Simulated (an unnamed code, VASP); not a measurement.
# What r²SCAN cost for SrICl

The system is a crystal of composition SrICl. A relaxation of cell and atoms at the r²SCAN+rVV10 level (6 atoms, 6×6×4 k mesh) needed 36 min in VASP, with 1 MPI rank on an Intel Xeon.

Starting cell: 6 atoms, space group P4/nmm, edges of 4.732, 4.732 and 8.154 Å, angles of 90°, 30.43 Å³ per atom. Relaxation of cell and atoms, computed with VASP 6.6.1. Settings: plane waves to 550 eV with PAW (Cl, I, Sr_sv); a 6×6×4 k mesh; no spin polarisation. r²SCAN+rVV10 took 36 min with 1 MPI rank on an Intel Xeon. Result: relaxed volume 31.41 Å³/atom, gap 4.37 eV.

The time of r²SCAN+rVV10 includes a first relaxation with PBE, which took 6.0 min.

Starting cell: 6 atoms, space group P4/nmm, edges of 4.825, 4.825 and 8.517 Å, angles of 90°, 33.05 Å³ per atom. Relaxation of cell and atoms, run with the unnamed code. Settings: plane waves to 420 eV with PAW; a 4×4×4 k mesh; no spin polarisation; PBEsol. Result: relaxed volume 30.43 Å³/atom, gap 3.76 eV.

Each step of the r²SCAN+rVV10 run was launched with `mpirun -np 1 vasp_std > vasp.out`.

Times are wall-clock times, each measured once on a host shared with other jobs, which makes it rough. The unnamed code was a development build of December 2026. Gaps are read on the k mesh, which can miss the band edges. The results hold for the settings shown, and need not be converged.
